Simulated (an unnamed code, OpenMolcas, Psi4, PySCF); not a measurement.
# C2H5O at 15 levels of theory: results, times and hardware

C2H5O (SMILES CC[O-]) has 8 atoms, and is taken here with a charge of −1 and with spin multiplicity 1. A run at the CCSD(T)/def2-SVPD level (103 basis functions) took 25 s in the unnamed code, on 1 thread of an Arm Neoverse V2.

Neighbour distances: C–O 1.33 Å, C–C 1.55 Å, C–H 1.10 to 1.14 Å. Single points, run with the unnamed code. Settings: def2-SVPD (103 functions). Hardware for each run: 1 thread of an Arm Neoverse V2.

| Method | Energy (hartree) | Correlation energy (hartree) | HOMO–LUMO gap (eV) | Wall time | Notes |
| --- | --- | --- | --- | --- | --- |
| PBE | −154.13572 | – | 2.72 | 5.1 s |  |
| SVWN5 | −153.03832 | – | 2.77 | 3.9 s |  |
| r²SCAN | −154.22957 | – | 3.56 | 9.0 s |  |
| HF | −153.34707 | – | 9.94 | 2.5 s |  |
| HSE06 | −154.13384 | – | 3.87 | 5.7 s |  |
| PBE0 | −154.14216 | – | 4.61 | 5.7 s |  |
| ωB97M-V | −154.24357 | – | 7.98 | 44 s |  |
| B2PLYP | −154.16473 | – | – | 7.5 s | 3 frozen orbitals |
| MP2 | −153.86866 | −0.52158 | – | 2.9 s | 3 frozen orbitals |
| RPA@PBE | −154.15128 | −0.83798 | – | 11 s | 3 frozen orbitals |
| CCSD(T) | −153.91614 | −0.56906 | – | 25 s | 3 frozen orbitals |

With matching settings and hardware, ωB97M-V took about 8.7 times as long as PBE, B2PLYP about 1.5 times and MP2 about 0.56 times. A ratio under one can come from fewer iterations or a quieter host. No ratio to PBE is drawn for RPA@PBE or CCSD(T), because of different settings or searches for a lower state. The highest filled level lies above zero in at least one run, where the extra charge is then held only by the finite basis. MP2 gives 92 % of the correlation energy of CCSD(T).

The geometry is the same as above. Single points, computed with Psi4 1.11. Settings: def2-SVPD (103 functions).

| Method | Energy (hartree) | Correlation energy (hartree) | HOMO–LUMO gap (eV) | Notes |
| --- | --- | --- | --- | --- |
| PBE | −154.13572 | – | 2.72 | also forces |
| r²SCAN | −154.22958 | – | 3.56 |  |
| HF | −153.34707 | – | 9.94 | also forces |
| PBE0 | −154.14216 | – | 4.61 | also forces |
| B2PLYP | −154.16472 | – | – | 3 frozen orbitals; density fitting for correlation |
| MP2 | −153.86866 | −0.52158 | – | 3 frozen orbitals |
| MP3 | −153.88761 | −0.54054 | – | 3 frozen orbitals |
| CCSD | −153.89721 | −0.55014 | – | 3 frozen orbitals |

The highest filled level lies above zero in at least one run, where the extra charge is then held only by the finite basis. MP2 gives 95 % of the correlation energy of CCSD.

Another geometry was used too. Neighbour distances: C–O 1.32 Å, C–C 1.55 Å, C–H 1.11 to 1.15 Å. Single points, computed with PySCF 2.14.0 (with in-house routines). Settings: ma-def2-TZVP (135 functions); density fitting.

| Method | Energy (hartree) | HOMO–LUMO gap (eV) |
| --- | --- | --- |
| PBE-D3(BJ) | −154.30582 | 1.73 |
| r²SCAN-D3(BJ) | −154.39984 | 2.31 |
| HF | −153.51341 | 7.91 |
| HSE06 | −154.32021 | 2.69 |

On like hardware and at like settings, HSE06 took about as long as PBE-D3(BJ). No ratio to PBE-D3(BJ) is drawn for r²SCAN-D3(BJ), since the runs differ in hardware and settings. The highest filled level lies above zero in at least one run, where the extra charge is then held only by the finite basis.

Neighbour distances: C–O 1.33 Å, C–C 1.55 Å, C–H 1.10 to 1.14 Å. Single points, run with OpenMolcas 26.06.

| Method | Basis | Energy (hartree) | Correlation energy (hartree) | HOMO–LUMO gap (eV) | Notes |
| --- | --- | --- | --- | --- | --- |
| PBE | def2-SVPD (103 functions) | −154.13572 | – | 2.72 | also forces |
| r²SCAN | def2-SVPD (103 functions) | −154.22957 | – | 3.56 | also forces |
| HF | def2-SVPD (103 functions) | −153.34707 | – | 9.94 | also forces |
| PBE0 | def2-SVPD (103 functions) | −154.14216 | – | 4.61 | also forces |
| MP2 | def2-SVPD (103 functions) | −153.86866 | −0.52158 | – | 3 frozen orbitals |
| CCSD(T) | pcseg-1 (67 functions) | −153.93336 | −0.53171 | – | 3 frozen orbitals |

The highest filled level lies above zero in at least one run, where the extra charge is then held only by the finite basis.

The CCSD(T)/def2-SVPD run was launched with `dft run molecule.yaml --threads 1 --pin off --max-ram 3480MiB --events-out events.jsonl --progress --plain --runs-dir runs`.

Times are wall-clock times, each measured once on a shared host, where other jobs can slow it. The unnamed code was a development build of December 2026, and later builds may differ in speed. Unless noted, its times include a search for a lower state from other starts. Results belong to these settings; their convergence is not shown here.
